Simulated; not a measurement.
# The cost of calculations on La5S5

The system is a slab of composition La5S5. A run at the r²SCAN level (10 atoms, 12×12×1 k mesh) finished in 72 s, on 4 threads of an Intel Xeon at 2.5 GHz (Skylake/Cascade Lake). Every run below took under five minutes.

Cell: 10 atoms, edges of 4.146, 4.146 and 27.726 Å, angles of 90°. Single points, run with an electronic-structure code. Settings: a 12×12×1 k mesh; no spin polarisation. Each one ran with 4 threads of an Intel Xeon at 2.5 GHz (Skylake/Cascade Lake).
- LDA (plane waves to 420 eV with PAW): 28 s; no gap
- r²SCAN (plane waves to 500 eV with PAW): 72 s; no gap

No ratio is drawn from the two times, since the runs differ in settings.

Another structure of this composition, at the start: 10 atoms, edges of 4.164, 4.164 and 26.777 Å, angles of 90°. Relaxation of the atoms, computed with an electronic-structure code. Further output: fields on a grid. Settings: plane waves to 500 eV with PAW; an 8×8×1 k mesh; no spin polarisation. r²SCAN took 4.4 min on 2 threads of an Arm Neoverse V1. Result: no gap.

The r²SCAN (single point) run was launched with `dft run input.yaml --threads 4 --pin off --max-ram 11264MiB --backend cpu --events-out ev --progress --plain --runs-dir out`.

Each time is the wall time of a single run on a shared host, where other jobs can slow it. The times of the program are those of a development build of December 2026. The results hold for the settings shown, and need not be converged.
